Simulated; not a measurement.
# AlP2H at 11 levels of theory: results, times and hardware

AlP2H has 4 atoms, and is taken here with a charge of +1 and with spin multiplicity 2. A run at the CCSDT(Q)/cc-pVTZ level (116 basis functions) took 3.3 min, on one NVIDIA H100 GPU and 2 threads of an AMD EPYC 7R13 (Zen 3).

Neighbour distances: Al–P 2.18 to 2.21 Å, P–H 1.43 Å. Single points, run with an electronic-structure code. Settings: cc-pVTZ (116 functions); unrestricted.

| Method | Energy (hartree) | Correlation energy (hartree) | Wall time | Hardware | Notes |
| --- | --- | --- | --- | --- | --- |
| PBE | −924.96168 | – | 20 s | 1 × NVIDIA H100 + 2 threads, AMD EPYC 7R13 (Zen 3) |  |
| r²SCAN | −925.33440 | – | 18 s | 1 × NVIDIA H100 + 2 threads, AMD EPYC 7R13 (Zen 3) | also forces |
| HF | −923.73218 | – | 22 s | 1 thread, AMD EPYC 7R13 (Zen 3) |  |
| B3LYP | −925.46898 | – | 15 s | 1 × NVIDIA H100 + 2 threads, AMD EPYC 7R13 (Zen 3) |  |
| PBE0 | −925.04291 | – | 24 s | 1 × NVIDIA H100 + 2 threads, AMD EPYC 7R13 (Zen 3) | also forces |
| r²SCAN0 | −925.32354 | – | 26 s | 1 × NVIDIA H100 + 2 threads, AMD EPYC 7R13 (Zen 3) |  |
| B2PLYP | −925.05130 | – | 45 s | 1 × NVIDIA H100 + 2 threads, AMD EPYC 7R13 (Zen 3) | 15 frozen orbitals |
| RPA@PBE | −924.23214 | −0.53889 | 23 s | 1 × NVIDIA H100 + 2 threads, AMD EPYC 7R13 (Zen 3) | 15 frozen orbitals |
| CCSD(T) | −924.05807 | −0.32586 | 38 s | 1 × NVIDIA H100 + 2 threads, AMD EPYC 7R13 (Zen 3) | 15 frozen orbitals; also forces |
| CCSDT(Q) | −924.06161 | −0.32941 | 3.3 min | 1 × NVIDIA H100 + 2 threads, AMD EPYC 7R13 (Zen 3) | 15 frozen orbitals |

No ratio to PBE is drawn for the higher levels, because of different settings or searches for a lower state. ⟨S²⟩ of the unrestricted determinant reaches 1.77, against 0.75 for a pure spin state. CCSDT(Q) lies 3.54 millihartree below CCSD(T).

Another geometry was used too. Neighbour distances: Al–P 2.19 to 2.24 Å, P–H 1.44 Å. Single points, computed with an electronic-structure code. Settings: cc-pVDZ (59 functions); unrestricted. Each run used 1 thread of an Arm Neoverse V1.

| Method | Energy (hartree) | Correlation energy (hartree) | Wall time | Notes |
| --- | --- | --- | --- | --- |
| PBE | −924.92974 | – | 11 s |  |
| MP2 | −923.90742 | −0.20727 | 6.0 s | 15 frozen orbitals |

No ratio is drawn from the two times, because of searches for a lower state. ⟨S²⟩ of the unrestricted determinant reaches 1.77, against 0.75 for a pure spin state.

The CCSDT(Q)/cc-pVTZ run was launched with `dft run in.yaml --threads 2 --pin off --events-out ev --progress --plain --max-ram 24576MiB --backend cuda --devices 0, --max-vram 18GiB`.

Each time is the wall time of a single run on a shared host, where other jobs can slow it. Other jobs may have used the GPU too. The times of the program are those of a development build of December 2026. Unless noted, its times include a search for a lower state from other starts. Results belong to these settings; their convergence is not shown here.
